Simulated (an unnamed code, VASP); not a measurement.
# How long does r²SCAN take for CdAl2As4?

The system is a crystal of composition CdAl2As4. A run at the r²SCAN level (7 atoms, 4×4×4 k mesh) needed 3.5 min in VASP, with 1 MPI rank on an Intel Xeon.

Cell: 7 atoms, space group I-4, edges of 5.375, 5.375 and 6.652 Å, angles of 66.2°, 66.2° and 90°, 22.54 Å³ per atom. Single points with forces and stress, run with VASP 6.6.1. Settings: a 4×4×4 k mesh; no spin polarisation. Each one ran with 1 MPI rank on an Intel Xeon.

| Method | Basis | Gap (eV) | Pressure (GPa) | Largest force (eV/Å) | Wall time |
| --- | --- | --- | --- | --- | --- |
| LDA | PAW (Al, As, Cd), 500 eV | none | 11.7 | 2.017 | 41 s |
| r²SCAN | PAW (Al, As, Cd), 550 eV | none | 15.0 | 2.268 | 3.5 min |

No cost ratio is given, since the runs differ in settings. The forces show that the atoms are well away from equilibrium. The time of r²SCAN includes a first step with PBE, which took 54 s.

Starting cell: 7 atoms, space group I-4, edges of 5.491, 5.491 and 6.411 Å, angles of 64.6°, 64.6° and 90°, 21.97 Å³ per atom. Relaxation of the atoms, computed with the unnamed code. Further output: DOS, Bader charges, populations and fields on a grid. Settings: plane waves to 500 eV with PAW; a 5×5×5 k mesh; no spin polarisation; started from an earlier run. r²SCAN result: no gap.

Each step of the r²SCAN (VASP) run was launched with `mpirun -np 1 vasp_std > vasp.out`.

Each time is the wall time of a single run on a host shared with other jobs, which makes it rough. The unnamed code was a development build of December 2026. Results belong to these settings; their convergence is not shown here.
